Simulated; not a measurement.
# Timings for Si2H7OCl: PBE, CCSD(T) and more

Si2H7OCl has 11 atoms, and is taken here as neutral and with spin multiplicity 1. A run at the CCSD(T)/def2-TZVPP level (255 basis functions) took 1.9 min, on 3 threads of an Intel Xeon at 2.3 GHz.

Neighbour distances: Si–Cl 2.08 Å, Si–Si 2.34 Å, Si–H 1.48 to 1.49 Å, O–H 0.96 Å. No bond of normal length joins Si2H5Cl and H2O, which come within 2.62 Å. The geometry need not be a minimum. Single points, run with an electronic-structure code. Hardware for each run: 3 threads of an Intel Xeon at 2.3 GHz.

| Method | Basis | Energy (hartree) | Correlation energy (hartree) | HOMO–LUMO gap (eV) | Wall time | Notes |
| --- | --- | --- | --- | --- | --- | --- |
| LDA | def2-TZVPP (255 functions) | −1114.31123 | – | – | 1.2 s |  |
| PBE-D4 | def2-TZVPP (255 functions) | −1118.15252 | – | – | 1.7 s |  |
| B97M-V | def2-TZVPP (255 functions) | −1118.43604 | – | – | 4.8 s |  |
| r²SCAN-D4 | def2-TZVPP (255 functions) | −1118.60428 | – | – | 2.7 s |  |
| HF | STO-3G (39 functions) | −1103.72441 | – | – | 0.15 s |  |
| B3LYP-D4 | def2-TZVPP (255 functions) | −1118.80672 | – | – | 2.4 s |  |
| PBE0-D4 | def2-TZVPP (255 functions) | −1118.25252 | – | 7.60 | 2.7 s |  |
| ωB97M-V | def2-TZVPP (255 functions) | −1118.61692 | – | – | 5.5 s |  |
| B2PLYP | def2-TZVPP (255 functions) | −1118.29941 | – | – | 4.0 s | 16 frozen orbitals |
| MP2 | def2-QZVPP (477 functions) | −1117.22023 | −0.76823 | – | 18 s | 16 frozen orbitals |
| RPA@PBE | def2-TZVPP (255 functions) | −1117.59739 | −1.23705 | – | 3.8 s | 16 frozen orbitals |
| CCSD(T) | def2-TZVPP (255 functions) | −1117.21495 | −0.79768 | – | 1.9 min | 16 frozen orbitals |

On like hardware and at like settings, B2PLYP/def2-TZVPP took about 2.4 times as long as PBE-D4/def2-TZVPP, RPA@PBE/def2-TZVPP about 2.3 times and CCSD(T)/def2-TZVPP about 67 times. No ratio to PBE-D4/def2-TZVPP is drawn for MP2/def2-QZVPP, since the runs differ in settings.

The CCSD(T)/def2-TZVPP run was launched with `dft run in.yaml --threads 3 --pin off --events-out ev --progress --plain --max-ram 6092MiB`.

Each time is the wall time of a single run on a shared host, where other jobs can slow it. The program was a development build of December 2026, and later builds may differ in speed. Unless noted, its times include a search for a lower state from other starts. The results hold for the settings shown, and need not be converged.
